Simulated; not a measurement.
# The cost of calculations on B3Sb3

B3Sb3 has 6 atoms, and is taken here with a charge of −1 and with spin multiplicity 2. A run at the RPA@PBE/def2-TZVPD level (279 basis functions) needed 24 s, on 4 threads of an Arm Neoverse V2, building on an earlier run. Every run below took under five minutes.

Neighbour distances: Sb–Sb 2.89 Å, B–Sb 2.19 to 2.43 Å, B–B 1.57 to 1.80 Å. Single points, computed with an electronic-structure code. Settings: unrestricted; no search from other starts. Each run used 4 threads of an Arm Neoverse V2.

| Method | Basis | Energy (hartree) | Correlation energy (hartree) | Wall time | Notes |
| --- | --- | --- | --- | --- | --- |
| PBE-D4 | def2-TZVPD (279 functions) | −795.28613 | – | 12 s | core potential; started from an earlier run; also forces |
| r²SCAN-D4 | def2-TZVPD (279 functions) | −795.62958 | – | 23 s | core potential; started from an earlier run |
| HF | STO-3G (96 functions) | −18827.04132 | – | 4.4 s |  |
| BHLYP-D4 | def2-TZVPD (279 functions) | −795.13727 | – | 71 s | core potential; started from an earlier run |
| LC-ωPBE | def2-TZVPD (279 functions) | −795.35677 | – | 32 s | core potential; started from an earlier run |
| PBE0-D4 | def2-TZVPD (279 functions) | −795.31776 | – | 26 s | core potential; started from an earlier run |
| MP2 | def2-TZVPD (279 functions) | −793.20137 | −1.37198 | 53 s | 15 frozen orbitals; core potential; started from an earlier run |
| RPA@PBE | def2-TZVPD (279 functions) | −793.64120 | −1.88185 | 24 s | 15 frozen orbitals; core potential; started from an earlier run |

No ratio to PBE-D4/def2-TZVPD is drawn for the higher levels, since the runs differ in settings. The highest filled level lies above zero in at least one run, where the extra charge is then held only by the finite basis. ⟨S²⟩ of the unrestricted determinant reaches 1.25, against 0.75 for a pure spin state.

The RPA@PBE/def2-TZVPD run was launched with `dft run in.yaml --threads 4 --pin off --events-out ev --progress --plain --max-ram 4787MiB`.

Times are wall-clock times, each measured once on a shared host, where other jobs can slow it. The times of the program are those of a development build of December 2026. Results belong to these settings; their convergence is not shown here.
